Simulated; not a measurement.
# Ga15N16H: results and run times by method

The system is a supercell of composition Ga15N16H with a charge of −2 per cell. A run at the HSE06 level (32 atoms, 1×1×1 shifted k mesh) finished in 16 s, on one NVIDIA H100 GPU and 2 threads of an AMD EPYC 7R13 (Zen 3), building on an earlier run.

Cell: 32 atoms, edges of 6.437, 6.437 and 10.487 Å, angles of 90°, 90° and 120°, 11.76 Å³ per atom. Single points with forces, computed with an electronic-structure code. Settings: a 1×1×1 shifted k mesh; no spin polarisation. Each run used one NVIDIA H100 GPU and 2 threads of an AMD EPYC 7R13 (Zen 3).

| Method | Basis | Gap (eV) | Largest force (eV/Å) | Wall time | Notes |
| --- | --- | --- | --- | --- | --- |
| LDA | PAW (an earlier set), 420 eV | 3.10 | 0.612 | 5.7 s |  |
| PBE | PAW (an earlier set), 550 eV | 3.16 | 0.024 | 10 s |  |
| r²SCAN | PAW (an earlier set), 500 eV | 3.62 | 0.329 | 7.4 s |  |
| HSE06 | PAW (an earlier set), 420 eV | 4.66 | 0.371 | 16 s | started from an earlier run; also populations and analysis of states |

No ratio to PBE is drawn for r²SCAN or HSE06, since the runs differ in settings. From LDA to HSE06 the gap goes from 3.10 to 4.66 eV. At one k point in this cell, the results of HSE06 may be off.

Each time is the wall time of a single run on a host shared with other jobs, which makes it rough. Other jobs may have used the GPU too. The program was a development build of December 2026, and later builds may differ in speed. Gaps lie between the cell's highest filled and lowest empty level on the k mesh. The 1×1×1 mesh is coarse, and a denser one would cost more. Results belong to these settings; their convergence is not shown here.
